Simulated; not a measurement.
# C6H8OS at 3 levels of theory: results, times and hardware

C6H8OS (SMILES CC(=S)C=C(C)C=O) has 16 atoms, and is taken here as neutral and with spin multiplicity 1. A run at the CCSD(T)/def2-SVP level (156 basis functions) finished in 80 s, on 2 threads of an Arm Neoverse V2.

Neighbour distances: C–S 1.65 Å, C–O 1.21 Å, C–C 1.37 to 1.50 Å, C–H 1.10 to 1.12 Å. Single points, computed with an electronic-structure code. Each run used 2 threads of an Arm Neoverse V2.
- MP2 (def2-TZVPP, 371 functions; 12 frozen orbitals): 27 s; energy −705.72337 hartree, correlation energy −1.38218 hartree
- CCSD(T) (def2-SVP, 156 functions; 12 frozen orbitals): 80 s; energy −705.09044 hartree, correlation energy −1.23219 hartree

No ratio is drawn from the two times, since the runs differ in settings.

Another geometry was used too. Neighbour distances: C–S 1.65 Å, C–O 1.20 Å, C–C 1.35 to 1.49 Å, C–H 1.08 to 1.10 Å. Single point, computed with an electronic-structure code. Settings: def2-SVP (156 functions); no search from other starts. r²SCAN-D4 took 3.6 s on 2 threads of an Arm Neoverse V2. Result: energy −706.26774 hartree, HOMO–LUMO gap 1.51 eV.

The CCSD(T)/def2-SVP run was launched with `dft run input.yaml --threads 2 --pin off --max-ram 5220MiB --events-out events.jsonl --progress --plain --runs-dir runs`.

Times are wall-clock times, each measured once on a host shared with other jobs, which makes it rough. The times of the program are those of a development build of December 2026. Unless noted, its times include a search for a lower state from other starts. The results hold for the settings shown, and need not be converged.
